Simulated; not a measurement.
How long does CCSD(T) take for C7H9N?

C7H9N has 17 atoms, and is taken here with a charge of +1 and with spin multiplicity 2. A run at the CCSD(T)/def2-TZVPP level (374 basis functions) finished in 4.3 min, on one NVIDIA H100 GPU and 2 threads of an AMD EPYC 7R13 (Zen 3). Every run below took under five minutes.

Neighbour distances: C–N 1.33 Å, C–C 1.39 to 1.50 Å, C–H 1.09 Å. Single points, run with an electronic-structure code. Settings: unrestricted. Each run used one NVIDIA H100 GPU and 2 threads of an AMD EPYC 7R13 (Zen 3).

Method     Basis                       Energy (hartree)  Correlation energy (hartree)  Wall time  Notes
PBE-D4     def2-TZVPP (374 functions)  −326.30245        –                             8.5 s
r²SCAN-D4  def2-TZVPP (374 functions)  −326.52438        –                             18 s
B3LYP-D4   def2-TZVPP (374 functions)  −326.74229        –                             16 s
PBE0-D4    def2-TZVPP (374 functions)  −326.32934        –                             13 s
ωB97M-V    def2-TZVPP (374 functions)  −326.56595        –                             16 s
B2PLYP     def2-TZVPP (374 functions)  −326.41739        –                             15 s       8 frozen orbitals
MP2        def2-QZVPP (726 functions)  −325.96530        −1.34230                      39 s       8 frozen orbitals
CCSD(T)    def2-TZVPP (374 functions)  −325.99034        −1.38140                      4.3 min    8 frozen orbitals

No ratio to PBE-D4/def2-TZVPP is drawn for the higher levels, because of different settings or searches for a lower state.

The CCSD(T)/def2-TZVPP run was launched with:
    dft run in.yaml --threads 2 --pin off --events-out ev --progress --plain --max-ram 32768MiB --backend cuda --devices 0, --max-vram 18GiB

Times are wall-clock times, each measured once on a shared host, where other jobs can slow it. Other jobs may have used the GPU too. The program was a development build of December 2026, and later builds may differ in speed. Unless noted, its times include a search for a lower state from other starts. Results belong to these settings; their convergence is not shown here.
